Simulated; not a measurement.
# What PBE0 and MP2 cost for C2F2LiO

C2F2LiO has 6 atoms, and is taken here as neutral and with spin multiplicity 2. A run at the MP2/def2-TZVPP level (174 basis functions) took 9.3 s, on 1 thread of an Arm Neoverse V1.

Neighbour distances include: C–F 1.33 to 1.51 Å, C–O 1.18 Å, C–C 1.44 Å, Li–F 1.83 Å. Single points, computed with an electronic-structure code. Settings: unrestricted. Each one ran with 1 thread of an Arm Neoverse V1.

| Method | Basis | Energy (hartree) | Correlation energy (hartree) | Dipole (D) | Wall time | Notes |
| --- | --- | --- | --- | --- | --- | --- |
| PBE0 | def2-TZVPD (211 functions) | −358.37784 | – | 6.20 | 23 s | also forces |
| MP2 | def2-TZVPP (174 functions) | −358.08428 | −1.04645 | – | 9.3 s | 5 frozen orbitals |
| CCSD(T) | def2-SVP (79 functions) | −357.42799 | −0.82695 | – | 37 s | 5 frozen orbitals |

No ratio to PBE0/def2-TZVPD is drawn for MP2/def2-TZVPP or CCSD(T)/def2-SVP, since the runs differ in settings.

The MP2/def2-TZVPP run was launched with `dft run input.yaml --threads 1 --pin off --max-ram 2610MiB --events-out events.jsonl --progress --plain --runs-dir runs`.

Each time is the wall time of a single run on a host shared with other jobs, which makes it rough. The times of the program are those of a development build of December 2026. Unless noted, its times include a search for a lower state from other starts. Results belong to these settings; their convergence is not shown here.
